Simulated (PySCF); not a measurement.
# C9H7N at 2 levels of theory: results, times and hardware

C9H7N (SMILES C#CC12C=C(C#N)CC1C2) has 17 atoms, and is taken here as neutral and with spin multiplicity 1. A TDDFT calculation at the B3LYP/def2-SVPD level (256 basis functions) took 2.1 min in PySCF, on 1 thread of an Intel Xeon at 2.5 GHz. Every run below took under five minutes.

Neighbour distances: C–N 1.16 Å, C–C 1.21 to 1.53 Å, C–H 1.07 to 1.10 Å. TDDFT calculation with polarisability, computed with PySCF 2.14.0 (with in-house routines). Settings: def2-SVPD (256 functions); density fitting; continuum solvent, chloroform. B3LYP (6 singlets) took 2.1 min on 1 thread of an Intel Xeon at 2.5 GHz. Result: lowest singlet excitation 4.62 eV, HOMO–LUMO gap 5.26 eV.

The geometry is the same as above. NMR calculation with field gradients, run with PySCF 2.14.0 (with in-house routines). Settings: pcSseg-1 (205 functions); density fitting; continuum solvent, chloroform. PBE0 took 97 s on 1 thread of an Intel Xeon at 2.5 GHz. Result: mean C shielding 107.0 ppm, mean H shielding 28.51 ppm, HOMO–LUMO gap 5.71 eV.

Times are wall-clock times, each measured once on a host shared with other jobs, which makes it rough. The results hold for the settings shown, and need not be converged.
